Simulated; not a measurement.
Timings for TiSiH3: PBE, BCCD(T) and more

TiSiH3 has 5 atoms, and is taken here with a charge of +1 and with spin multiplicity 7, which need not be its ground state. A run at the BCCD(T)/def2-SVP level (64 basis functions) took 50 s, on 1 thread of an Arm Neoverse V1. Every run below took under five minutes.

Neighbour distances: Ti–Si 2.61 Å, Ti–H 2.08 Å, Si–H 1.48 to 1.54 Å. Single points, run with an electronic-structure code. Settings: def2-SVP (64 functions). Hardware for each run: 1 thread of an Arm Neoverse V1.

Method            Energy (hartree)  Correlation energy (hartree)  Wall time  Notes
BLYP              −1139.92622       –                             65 s       unrestricted
PBE               −1139.53798       –                             60 s       unrestricted
r²SCAN            −1139.86288       –                             2.4 min    unrestricted; also forces
HF                −1138.31998       –                             25 s       unrestricted
B3LYP             −1139.93609       –                             71 s       unrestricted
HSE06             −1139.56653       –                             66 s       unrestricted
ωB97M-V           −1139.79249       –                             2.5 min    unrestricted; also forces
B2PLYP            −1139.48747       –                             88 s       14 frozen orbitals; unrestricted
SC-NEVPT2(10,11)  −1138.42982       –                             2.2 min    frozen core; restricted open-shell
BCCD(T)           −1138.46627       −0.14629                      50 s       14 frozen orbitals; unrestricted

No ratio to PBE is drawn for the higher levels, because of different settings or searches for a lower state. The T1 diagnostic reaches 0.099, so coupled cluster is less dependable here than usual.

The BCCD(T) run was launched with:
    dft run in.yaml --threads 1 --pin off --events-out ev --progress --plain --max-ram 2393MiB

Each time is the wall time of a single run on a host shared with other jobs, which makes it rough. The times of the program are those of a development build of December 2026. Unless noted, its times include a search for a lower state from other starts. The results hold for the settings shown, and need not be converged.
